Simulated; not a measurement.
# HCl2F: results and run times by method

HCl2F (SMILES ClCl.F) has 4 atoms, and is taken here as neutral and with spin multiplicity 1. A run at the CCSD(T)/def2-TZVPPD level (159 basis functions) needed 17 s, on 2 threads of an Arm Neoverse V2.

Neighbour distances: Cl–Cl 1.98 Å, F–H 0.93 Å. No bond of normal length joins HF and Cl2, which come within 2.32 Å. Single points, run with an electronic-structure code. Each run used 2 threads of an Arm Neoverse V2.

| Method | Basis | Energy (hartree) | Correlation energy (hartree) | HOMO–LUMO gap (eV) | Wall time | Notes |
| --- | --- | --- | --- | --- | --- | --- |
| PBE-D4 | def2-TZVPPD (159 functions) | −1020.42514 | – | – | 0.95 s |  |
| revPBE-D4 | def2-TZVPPD (159 functions) | −1020.69805 | – | – | 0.95 s |  |
| B97M-V | def2-TZVPPD (159 functions) | −1020.60608 | – | – | 3.9 s |  |
| r²SCAN-D4 | def2-TZVPPD (159 functions) | −1020.78230 | – | – | 2.3 s |  |
| HF | STO-3G (24 functions) | −1007.68128 | – | – | 0.05 s |  |
| B3LYP-D4 | def2-TZVPPD (159 functions) | −1020.92430 | – | – | 1.6 s |  |
| PBE0-D4 | def2-TZVPPD (159 functions) | −1020.49193 | – | 5.61 | 1.4 s |  |
| ωB97M-V | def2-TZVPPD (159 functions) | −1020.81518 | – | – | 4.6 s |  |
| B2PLYP | def2-TZVPPD (159 functions) | −1020.57719 | – | – | 2.5 s | 11 frozen orbitals |
| MP2 | def2-QZVPPD (257 functions) | −1019.80049 | −0.72051 | – | 4.8 s | 11 frozen orbitals |
| CCSD(T) | def2-TZVPPD (159 functions) | −1019.76945 | −0.71878 | – | 17 s | 11 frozen orbitals |

On like hardware and at like settings, ωB97M-V/def2-TZVPPD took about 1.2 times as long as B97M-V/def2-TZVPPD, B2PLYP/def2-TZVPPD about 0.63 times and CCSD(T)/def2-TZVPPD about 4.4 times. A ratio under one can come from fewer iterations or a quieter host. No ratio to B97M-V/def2-TZVPPD is drawn for MP2/def2-QZVPPD, since the runs differ in settings.

Neighbour distances at the start: Cl–Cl 2.06 Å, F–H 0.94 Å. No bond of normal length joins HF and Cl2, which come within 2.27 Å. Geometry optimisations, run with an electronic-structure code. Settings: def2-TZVPD (141 functions).

| Method | Energy (hartree) | Correlation energy (hartree) | Dipole (D) | Wall time | Hardware |
| --- | --- | --- | --- | --- | --- |
| PBE0-D4 | −1020.49029 | – | 2.46 | 20 s | 1 thread, Intel Xeon Platinum 8581C (Emerald Rapids) |
| MP2 | −1019.69815 | −0.64879 | – | 39 s | 1 thread, Arm Neoverse V2 |

No ratio is drawn from the two times, since the runs differ in hardware.

The CCSD(T)/def2-TZVPPD run was launched with `dft run in.yaml --threads 2 --pin off --events-out ev --progress --plain --max-ram 5222MiB`.

Each time is the wall time of a single run on a host shared with other jobs, which makes it rough. The program was a development build of December 2026, and later builds may differ in speed. Unless noted, its times include a search for a lower state from other starts. The results hold for the settings shown, and need not be converged.
